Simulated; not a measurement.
# The cost of calculations on C4H12O5W

C4H12O5W has 22 atoms, and is taken here with a charge of −1 and with spin multiplicity 2. A run at the PBE0-D4/def2-TZVP level (391 basis functions) took 40 s, on 4 threads of an Arm Neoverse V2. Every run below took under a minute.

Neighbour distances: W–O 1.72 to 1.93 Å, C–O 1.40 to 1.41 Å, C–H 1.11 to 1.12 Å. Single points, computed with an electronic-structure code. Settings: def2-TZVP (391 functions); unrestricted; no search from other starts; core potential. Each run used 4 threads of an Arm Neoverse V2.
- PBE-D4 (started from an earlier run): 13 s; energy −602.73587 hartree
- PBE0-D4: 40 s; energy −602.68407 hartree
- r²SCAN0-D4 (started from an earlier run): 43 s; energy −602.90244 hartree

No ratio to PBE-D4 is drawn for PBE0-D4 or r²SCAN0-D4, because of different settings or a start from an earlier run. The highest filled level lies above zero in at least one run, where the extra charge is then held only by the finite basis.

The PBE0-D4 run was launched with `dft run in.yaml --threads 4 --pin off --events-out ev --progress --plain --max-ram 6963MiB`.

Each time is the wall time of a single run on a shared host, where other jobs can slow it. The times of the program are those of a development build of December 2026. The results hold for the settings shown, and need not be converged.
